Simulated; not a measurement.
# Timings for CH5Cl2NSi: RPBE and B97M-V

CH5Cl2NSi has 10 atoms, and is taken here with a charge of −1 and with spin multiplicity 2. A run at the B97M-V/def2-SVPD level (158 basis functions) needed 21 s, on 4 threads of an Intel Xeon Platinum 8488C (Sapphire Rapids).

Neighbour distances include: Si–Cl 2.04 to 2.06 Å, Si–N 1.69 Å, C–N 1.45 Å, Si–H 1.47 Å. Single points with forces, computed with an electronic-structure code. Settings: unrestricted. Hardware for each run: 4 threads of an Intel Xeon Platinum 8488C (Sapphire Rapids).

| Method | Basis | Energy (hartree) | Wall time | Notes |
| --- | --- | --- | --- | --- |
| RPBE-D3(BJ)-ATM | aug-cc-pVTZ (357 functions) | −1305.92430 | 30 s | density fitting |
| B97M-V | def2-SVPD (158 functions) | −1308.16488 | 21 s | scalar-relativistic |

No ratio is drawn from the two times, since the runs differ in settings.

The B97M-V/def2-SVPD run was launched with `dft run in.yaml --threads 4 --pin off --events-out ev --progress --plain --max-ram 10444MiB`.

Each time is the wall time of a single run on a shared host, where other jobs can slow it. The program was a development build of December 2026, and later builds may differ in speed. Unless noted, its times include a search for a lower state from other starts. Results belong to these settings; their convergence is not shown here.
